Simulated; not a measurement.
# Timings for W23Se48: PBE, HSE06 and more

The system is a supercell of composition W23Se48 with a charge of −1 per cell. A run at the HSE06 level (71 atoms, 1×1×1 shifted k mesh) took 2.8 min, on one NVIDIA H100 GPU and 4 threads of an AMD EPYC 7R13 (Zen 3), building on an earlier run. Every run below took under five minutes.

Cell: 71 atoms, edges of 11.258, 11.258 and 12.826 Å, angles of 90°, 90° and 120°, 19.83 Å³ per atom. Single points with forces, computed with an electronic-structure code. Settings: spin-polarised; total moment held. Each one ran with one NVIDIA H100 GPU and 4 threads of an AMD EPYC 7R13 (Zen 3).
- PBE (plane waves to 420 eV with PAW (an earlier set); 2×2×2 shifted mesh; started from an earlier run; also populations, field gradients and analysis of states): 40 s; gap 0.05 eV, largest force 0.187 eV/Å, net moment 1.00 μB
- r²SCAN (plane waves to 500 eV with PAW (an earlier set); 2×2×2 shifted mesh): 24 s; gap 0.19 eV, largest force 0.476 eV/Å, net moment 1.00 μB
- HSE06 (plane waves to 420 eV with PAW (an earlier set); 1×1×1 shifted mesh; started from an earlier run; also populations, field gradients and analysis of states): 2.8 min; largest force 0.579 eV/Å

No ratio to PBE is drawn for r²SCAN or HSE06, since the runs differ in settings. At one k point in this cell, the results of HSE06 may be off.

Each time is the wall time of a single run on a host shared with other jobs, which makes it rough. Other jobs may have used the GPU too. The program was a development build of December 2026, and later builds may differ in speed. With spin, its times can include a search for a lower state. Gaps lie between the cell's highest filled and lowest empty level on the k mesh. The results hold for the settings shown, and need not be converged.
